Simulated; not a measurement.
# The cost of calculations on W2H

W2H has 3 atoms, and is taken here with a charge of −1 and with spin multiplicity 3, which need not be its ground state. A run at the PBE0-D4/def2-TZVPD level (95 basis functions) took 2.6 s, on 4 threads of an Arm Neoverse V1. Every run below took under ten seconds.

Neighbour distances: W–W 2.14 Å, W–H 1.72 Å. Single points, computed with an electronic-structure code. Settings: def2-TZVPD (95 functions); unrestricted; no search from other starts; core potential. Hardware for each run: 4 threads of an Arm Neoverse V1.

| Method | Energy (hartree) | Wall time | Notes |
| --- | --- | --- | --- |
| PBE-D4 | −134.74108 | 2.0 s | started from an earlier run |
| r²SCAN-D4 | −134.71130 | 4.4 s | started from an earlier run |
| PBE0-D4 | −134.61243 | 2.6 s |  |

No ratio to PBE-D4 is drawn for r²SCAN-D4 or PBE0-D4, because of different settings or a start from an earlier run. The highest filled level lies above zero in at least one run, where the extra charge is then held only by the finite basis. ⟨S²⟩ of the unrestricted determinant reaches 3.20, against 2.00 for a pure spin state.

The PBE0-D4 run was launched with `dft run in.yaml --threads 4 --pin off --events-out ev --progress --plain --max-ram 3916MiB`.

Times are wall-clock times, each measured once on a shared host, where other jobs can slow it. The program was a development build of December 2026, and later builds may differ in speed. Results belong to these settings; their convergence is not shown here.
